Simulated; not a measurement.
# The cost of calculations on InSi23O47

The system is a supercell of composition InSi23O47. A run at the HSE06 level (71 atoms, 1×1×1 k mesh) took 43 s, on 8 threads of an AMD EPYC 9R45 (Zen 5).

Cell: 71 atoms, edges of 10.042, 10.042 and 11.019 Å, angles of 90°, 90° and 120°, 13.55 Å³ per atom. Single points with forces, computed with an electronic-structure code. Settings: spin-polarised; total moment held. Each one ran with 8 threads of an AMD EPYC 9R45 (Zen 5).

| Method | Basis | k mesh | Gap (eV) | Largest force (eV/Å) | Net moment (μB) | Wall time |
| --- | --- | --- | --- | --- | --- | --- |
| PBE | PAW (an earlier set), 420 eV | 1×1×1 shifted | 0.89 | 0.036 | 1.00 | 6.1 s |
| r²SCAN | PAW (an earlier set), 500 eV | 1×1×1 | 1.48 | 0.531 | 1.00 | 6.8 s |
| HSE06 | PAW (an earlier set), 420 eV | 1×1×1 | 2.18 | 0.817 | 1.00 | 43 s |

No ratio to PBE is drawn for r²SCAN or HSE06, since the runs differ in settings.

The HSE06 run was launched with `dft run input.yaml --threads 8 --pin off --max-ram 19783MiB --backend cpu --events-out ev --progress --plain --runs-dir out`.

Each time is the wall time of a single run on a host shared with other jobs, which makes it rough. The program was a development build of December 2026, and later builds may differ in speed. With spin, its times can include a search for a lower state. Gaps lie between the cell's highest filled and lowest empty level on the k mesh. The 1×1×1 mesh is coarse, and a denser one would cost more. Results belong to these settings; their convergence is not shown here.
